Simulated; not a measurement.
# Timings for CH5GaO2: PBE, CCSD(T) and more

CH5GaO2 has 9 atoms, and is taken here with a charge of +1 and with spin multiplicity 2. A run at the CCSD(T)/def2-TZVPP level (211 basis functions) finished in 26 s, on one NVIDIA H100 GPU and 2 threads of an AMD EPYC 7R13 (Zen 3). Every run below took under a minute.

Neighbour distances include: Ga–O 1.77 to 1.79 Å, C–O 1.41 Å, Ga–H 1.55 Å, O–H 0.96 Å. Single points, run with an electronic-structure code. Settings: unrestricted.

| Method | Basis | Energy (hartree) | Correlation energy (hartree) | Wall time | Hardware | Notes |
| --- | --- | --- | --- | --- | --- | --- |
| PBE-D4 | def2-TZVPP (211 functions) | −2115.67979 | – | 13 s | 2 threads, AMD EPYC 7R13 (Zen 3) |  |
| r²SCAN-D4 | def2-TZVPP (211 functions) | −2116.07274 | – | 22 s | 2 threads, AMD EPYC 7R13 (Zen 3) |  |
| B3LYP-D4 | def2-TZVPP (211 functions) | −2116.23582 | – | 18 s | 2 threads, AMD EPYC 7R13 (Zen 3) |  |
| PBE0-D4 | def2-TZVPP (211 functions) | −2115.71060 | – | 23 s | 2 threads, AMD EPYC 7R13 (Zen 3) |  |
| ωB97M-V | def2-TZVPP (211 functions) | −2115.99011 | – | 55 s | 2 threads, AMD EPYC 7R13 (Zen 3) |  |
| B2PLYP | def2-TZVPP (211 functions) | −2115.66794 | – | 38 s | 2 threads, AMD EPYC 7R13 (Zen 3) | 12 frozen orbitals |
| MP2 | def2-QZVPP (410 functions) | −2114.71792 | −1.11515 | 46 s | 1 × NVIDIA H100 + 2 threads, AMD EPYC 7R13 (Zen 3) | 12 frozen orbitals |
| CCSD(T) | def2-TZVPP (211 functions) | −2114.43581 | −0.88341 | 26 s | 1 × NVIDIA H100 + 2 threads, AMD EPYC 7R13 (Zen 3) | 12 frozen orbitals |

No ratio to PBE-D4/def2-TZVPP is drawn for the higher levels, because of different hardware or settings or searches for a lower state.

The CCSD(T)/def2-TZVPP run was launched with `dft run in.yaml --threads 2 --pin off --events-out ev --progress --plain --max-ram 32768MiB --backend cuda --devices 0, --max-vram 18GiB`.

Each time is the wall time of a single run on a host shared with other jobs, which makes it rough. Other jobs may have used the GPU too. The program was a development build of December 2026, and later builds may differ in speed. Unless noted, its times include a search for a lower state from other starts. Results belong to these settings; their convergence is not shown here.
